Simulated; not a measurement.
How long does PBE-QIDH take for Be8O8?

Be8O8 has 16 atoms, and is taken here with a charge of −1 and with spin multiplicity 2. A run at the PBE-QIDH/def2-TZVP level (400 basis functions) finished in 2.0 min, on 4 threads of an Arm Neoverse V1, building on an earlier run. Every run below took under five minutes.

Neighbour distances: Be–O 1.54 to 1.66 Å, Be–Be 2.05 to 2.11 Å. Single points, run with an electronic-structure code. Settings: def2-TZVP (400 functions); unrestricted; no search from other starts. Hardware for each run: 4 threads of an Arm Neoverse V1.

Method    Energy (hartree)  Wall time  Notes
PBE-D4    −720.31455        21 s       started from an earlier run
PBE0-D4   −720.33467        63 s
PBE-QIDH  −720.27107        2.0 min    8 frozen orbitals; started from an earlier run

No ratio to PBE-D4 is drawn for PBE0-D4 or PBE-QIDH, because of different settings or a start from an earlier run. The highest filled level lies above zero in at least one run, where the extra charge is then held only by the finite basis.

The PBE-QIDH run was launched with:
    dft run in.yaml --threads 4 --pin off --events-out ev --progress --plain --max-ram 6963MiB

Each time is the wall time of a single run on a host shared with other jobs, which makes it rough. The program was a development build of December 2026, and later builds may differ in speed. Results belong to these settings; their convergence is not shown here.
